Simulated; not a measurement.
Timings for In4As4: PBE, PBE0 and more

In4As4 has 8 atoms, and is taken here as neutral and with spin multiplicity 3, which need not be its ground state. A run at the PBE0-D4/def2-SVP level (232 basis functions) needed 71 s, on 4 threads of an Arm Neoverse N1. Every run below took under five minutes.

Neighbour distances: In–In 3.33 to 3.48 Å, In–As 2.60 to 3.17 Å, As–As 2.51 to 2.53 Å. Single points, computed with an electronic-structure code. Settings: def2-SVP (232 functions); unrestricted; no search from other starts; core potential. Hardware for each run: 4 threads of an Arm Neoverse N1.

Method     Energy (hartree)  Wall time  Notes
PBE-D4     −9701.90481       24 s       started from an earlier run
revPBE-D4  −9702.72941       27 s       started from an earlier run
PBE0-D4    −9702.12533       71 s

No ratio to PBE-D4 is drawn for PBE0-D4, since the runs differ in settings.

The PBE0-D4 run was launched with:
    dft run in.yaml --threads 4 --pin off --events-out ev --progress --plain --max-ram 6963MiB

Each time is the wall time of a single run on a shared host, where other jobs can slow it. The times of the program are those of a development build of December 2026. Results belong to these settings; their convergence is not shown here.
